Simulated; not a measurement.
# MgSi15C16: results and run times by method

The system is a supercell of composition MgSi15C16. A run at the HSE06 level (32 atoms, 1×1×1 shifted k mesh) needed 31 s, on one NVIDIA H100 GPU and 2 threads of an AMD EPYC 7R13 (Zen 3), building on an earlier run. Every run below took under a minute.

Cell: 32 atoms, edges of 7.586 Å, angles of 109.5°, 10.50 Å³ per atom. Single points with forces, run with an electronic-structure code. Settings: a 1×1×1 shifted k mesh; spin-polarised; total moment held. Each one ran with one NVIDIA H100 GPU and 2 threads of an AMD EPYC 7R13 (Zen 3).
- LDA (plane waves to 420 eV with PAW (an earlier set)): 10 s; gap 0.05 eV, largest force 0.171 eV/Å, net moment 2.00 μB
- PBE (plane waves to 550 eV with PAW (an earlier set)): 9.1 s; gap 0.09 eV, largest force 0.026 eV/Å, net moment 2.00 μB
- r²SCAN (plane waves to 500 eV with PAW (an earlier set)): 12 s; gap 0.24 eV, largest force 0.100 eV/Å, net moment 2.00 μB
- HSE06 (plane waves to 420 eV with PAW (an earlier set); started from an earlier run; also populations, field gradients and analysis of states): 31 s; largest force 0.190 eV/Å

No ratio to PBE is drawn for r²SCAN or HSE06, since the runs differ in settings. At one k point in this cell, the results of HSE06 may be off.

Each time is the wall time of a single run on a shared host, where other jobs can slow it. Other jobs may have used the GPU too. The program was a development build of December 2026, and later builds may differ in speed. With spin, its times can include a search for a lower state. Gaps lie between the cell's highest filled and lowest empty level on the k mesh. The 1×1×1 mesh is coarse, and a denser one would cost more. The results hold for the settings shown, and need not be converged.
